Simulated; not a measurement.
# Ga2BHF at 2 levels of theory: results, times and hardware

Ga2BHF has 5 atoms, and is taken here with a charge of +1 and with spin multiplicity 3, which need not be its ground state. A run at the r²SCAN-D4/def2-SVP level (97 basis functions) took 1.7 s, on 2 threads of an Intel Xeon 6975P-C (Granite Rapids). Every run below took under a minute.

Neighbour distances: Ga–F 2.15 to 2.19 Å, Ga–B 2.04 Å, B–H 1.16 Å. Single points, run with an electronic-structure code. Settings: unrestricted. Each one ran with 2 threads of an Intel Xeon 6975P-C (Granite Rapids).

| Method | Basis | Energy (hartree) | Wall time | Notes |
| --- | --- | --- | --- | --- |
| r²SCAN-D4 | def2-SVP (97 functions) | −3974.00994 | 1.7 s | no search from other starts |
| HF | STO-3G (47 functions) | −3924.60353 | 17 s |  |

No ratio is drawn from the two times, since the runs differ in settings. ⟨S²⟩ of the unrestricted determinant reaches 4.04, against 2.00 for a pure spin state.

The r²SCAN-D4/def2-SVP run was launched with `dft run input.yaml --threads 2 --pin off --max-ram 4350MiB --events-out events.jsonl --progress --plain --runs-dir runs`.

Times are wall-clock times, each measured once on a host shared with other jobs, which makes it rough. The program was a development build of December 2026, and later builds may differ in speed. Unless noted, its times include a search for a lower state from other starts. Results belong to these settings; their convergence is not shown here.
